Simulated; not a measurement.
# How long does PBE0 take for NiAl2?

NiAl2 has 3 atoms, and is taken here as neutral and with spin multiplicity 3, which need not be its ground state. A run at the PBE0-D4/def2-TZVPD level (134 basis functions) took 10 s, on 4 threads of an Arm Neoverse V2. Every run below took under a minute.

Neighbour distances: Ni–Al 2.23 Å, Al–Al 2.55 Å. Single points, computed with an electronic-structure code. Settings: def2-TZVPD (134 functions); unrestricted; no search from other starts. Each run used 4 threads of an Arm Neoverse V2.

| Method | Energy (hartree) | Wall time | Notes |
| --- | --- | --- | --- |
| PBE-D4 | −1992.68813 | 2.8 s | started from an earlier run |
| r²SCAN-D4 | −1993.09903 | 15 s | started from an earlier run |
| PBE0-D4 | −1992.68977 | 10 s |  |

No ratio to PBE-D4 is drawn for r²SCAN-D4 or PBE0-D4, because of different settings or a start from an earlier run.

The PBE0-D4 run was launched with `dft run in.yaml --threads 4 --pin off --events-out ev --progress --plain --max-ram 3916MiB`.

Each time is the wall time of a single run on a shared host, where other jobs can slow it. The program was a development build of December 2026, and later builds may differ in speed. Results belong to these settings; their convergence is not shown here.
